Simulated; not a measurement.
# Timings for CHSSi: PBE, CCSD(T) and more

CHSSi has 4 atoms, and is taken here with a charge of −1 and with spin multiplicity 1. A run at the CCSD(T)/def2-TZVPPD level (153 basis functions) finished in 20 s, on 2 threads of an Arm Neoverse V1. Every run below took under a minute.

Neighbour distances: Si–S 2.21 Å, Si–C 1.74 Å, S–H 1.34 Å. Single points, run with an electronic-structure code. Settings: def2-TZVPPD (153 functions). Each run used 2 threads of an Arm Neoverse V1.

| Method | Energy (hartree) | Correlation energy (hartree) | HOMO–LUMO gap (eV) | Wall time | Notes |
| --- | --- | --- | --- | --- | --- |
| PBE-D4 | −725.95480 | – | – | 1.7 s |  |
| r²SCAN-D4 | −726.23384 | – | – | 4.0 s |  |
| B3LYP-D4 | −726.35955 | – | – | 2.5 s |  |
| PBE0-D4 | −726.00196 | – | 2.69 | 2.3 s |  |
| ωB97M-V | −726.25758 | – | – | 11 s |  |
| CCSD(T) | −725.31329 | −0.50199 | – | 20 s | 11 frozen orbitals |

On like hardware and at like settings, r²SCAN-D4 took about 2.3 times as long as PBE-D4, ωB97M-V about 6.2 times and CCSD(T) about 11 times. The T1 diagnostic reaches 0.057, so coupled cluster is less dependable here than usual.

The CCSD(T) run was launched with `dft run in.yaml --threads 2 --pin off --events-out ev --progress --plain --max-ram 4352MiB`.

Times are wall-clock times, each measured once on a host shared with other jobs, which makes it rough. The program was a development build of December 2026, and later builds may differ in speed. Unless noted, its times include a search for a lower state from other starts. Results belong to these settings; their convergence is not shown here.
